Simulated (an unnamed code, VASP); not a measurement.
The cost of calculations on LiCuF4

The system is a crystal of composition LiCuF4. A relaxation of cell and atoms at the r²SCAN+rVV10 level (6 atoms, 6×6×6 k mesh) finished in 3.1 min in the unnamed code, on 2 threads of an Intel Xeon at 2.7 GHz.

Starting cell: 6 atoms, space group I-4, edges of 4.848 Å, angles of 105.5°, 105.5° and 117.7°, 14.39 Å³ per atom. Relaxation of cell and atoms, run with the unnamed code. Further output: fields on a grid. Settings: plane waves to 500 eV with PAW; a 6×6×6 k mesh; no spin polarisation. r²SCAN+rVV10 took 3.1 min on 2 threads of an Intel Xeon at 2.7 GHz. Result: relaxed volume 12.30 Å³/atom, gap 1.91 eV.

The cell is the same as at the start above. Single point with forces and stress, computed with VASP 6.6.1. Settings: plane waves to 750 eV with PAW (Cu, F, Li_sv); a 6×6×6 k mesh; no spin polarisation; PBEsol. Result: gap 1.49 eV, pressure 0.5 GPa, largest force 0.188 eV/Å.

The r²SCAN+rVV10 run was launched with:
    dft run input.yaml --threads 2 --pin off --max-ram 2211MiB --backend cpu --events-out ev --progress --plain --runs-dir out

Times are wall-clock times, each measured once on a host shared with other jobs, which makes it rough. The times of the unnamed code are those of a development build of December 2026. Gaps are read on the k mesh, which can miss the band edges. Results belong to these settings; their convergence is not shown here.
